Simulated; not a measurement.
# The cost of calculations on CH3F2InS

CH3F2InS has 8 atoms, and is taken here with a charge of −1 and with spin multiplicity 2. A run at the B3LYP5/def2-SVP level (101 basis functions) finished in 2.9 s, on 4 threads of an Arm Neoverse V1.

Neighbour distances: In–S 2.34 Å, In–F 1.93 to 1.94 Å, C–S 1.82 Å, C–H 1.09 Å. Single points with forces, computed with an electronic-structure code. Each run used 4 threads of an Arm Neoverse V1.
- PBEsol (def2-TZVPD, 246 functions; restricted open-shell; core potential): 9.0 s; energy −826.14757 hartree
- B3LYP5 (def2-SVP, 101 functions; unrestricted; core potential): 2.9 s; energy −827.52761 hartree
- ωB97M-V (STO-3G, 54 functions; unrestricted): 40 s; energy −6314.87033 hartree

No ratio to PBEsol/def2-TZVPD is drawn for B3LYP5/def2-SVP or ωB97M-V/STO-3G, since the runs differ in settings.

The B3LYP5/def2-SVP run was launched with `dft run in.yaml --threads 4 --pin off --events-out ev --progress --plain --max-ram 10444MiB`.

Times are wall-clock times, each measured once on a host shared with other jobs, which makes it rough. The times of the program are those of a development build of December 2026. Unless noted, its times include a search for a lower state from other starts. The results hold for the settings shown, and need not be converged.
